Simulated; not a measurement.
# CH5O3Y at 2 levels of theory: results, times and hardware

CH5O3Y has 10 atoms, and is taken here as neutral and with spin multiplicity 3, which need not be its ground state. A run at the CCSD(T)/def2-SVP level (112 basis functions) took 1.8 min, on 2 threads of an Arm Neoverse V2. Every run below took under five minutes.

Neighbour distances include: Y–O 2.00 to 2.36 Å, Y–C 3.22 Å, C–O 1.32 Å, Y–H 2.76 Å. Single points, computed with an electronic-structure code. Settings: unrestricted; core potential. Hardware for each run: 2 threads of an Arm Neoverse V2.

| Method | Basis | Energy (hartree) | Correlation energy (hartree) | Wall time | Notes |
| --- | --- | --- | --- | --- | --- |
| MP2 | def2-TZVPP (250 functions) | −304.59430 | −1.13772 | 15 s | 4 frozen orbitals |
| CCSD(T) | def2-SVP (112 functions) | −304.04627 | −0.92567 | 1.8 min | 4 frozen orbitals |

No cost ratio is given, since the runs differ in settings.

The CCSD(T)/def2-SVP run was launched with `dft run input.yaml --threads 2 --pin off --max-ram 5220MiB --events-out events.jsonl --progress --plain --runs-dir runs`.

Times are wall-clock times, each measured once on a shared host, where other jobs can slow it. The times of the program are those of a development build of December 2026. Unless noted, its times include a search for a lower state from other starts. The results hold for the settings shown, and need not be converged.
